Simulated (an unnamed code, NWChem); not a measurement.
# CH4Sb: results and run times by method

CH4Sb has 6 atoms, and is taken here with a charge of +1 and with spin multiplicity 1. A run at the CCSD(T)/def2-TZVPP level (137 basis functions) took 14 s in the unnamed code, on 2 threads of an Arm Neoverse V1.

Neighbour distances: C–Sb 2.10 Å, Sb–H 1.71 Å, C–H 1.09 to 1.10 Å. Single points, computed with the unnamed code. Settings: core potential. Each one ran with 2 threads of an Arm Neoverse V1.
- PBE0 (def2-TZVPD, 129 functions; also forces): 1.9 s; energy −280.40801 hartree, HOMO–LUMO gap 3.77 eV
- CCSD(T) (def2-TZVPP, 137 functions; 5 frozen orbitals): 14 s; energy −279.70801 hartree, correlation energy −0.53249 hartree

No ratio is drawn from the two times, since the runs differ in settings.

Another geometry was used too. Neighbour distances: C–Sb 2.16 Å, Sb–H 1.72 Å, C–H 1.09 Å. Single point, computed with NWChem 7.3.0. Settings: def2-SVP (60 functions); core potential. r²SCAN result: energy −280.45953 hartree.

The CCSD(T)/def2-TZVPP run was launched with `dft run input.yaml --threads 2 --pin off --max-ram 4350MiB --events-out events.jsonl --progress --plain --runs-dir runs`.

Times are wall-clock times, each measured once on a shared host, where other jobs can slow it. The unnamed code was a development build of December 2026, and later builds may differ in speed. Unless noted, its times include a search for a lower state from other starts. Results belong to these settings; their convergence is not shown here.
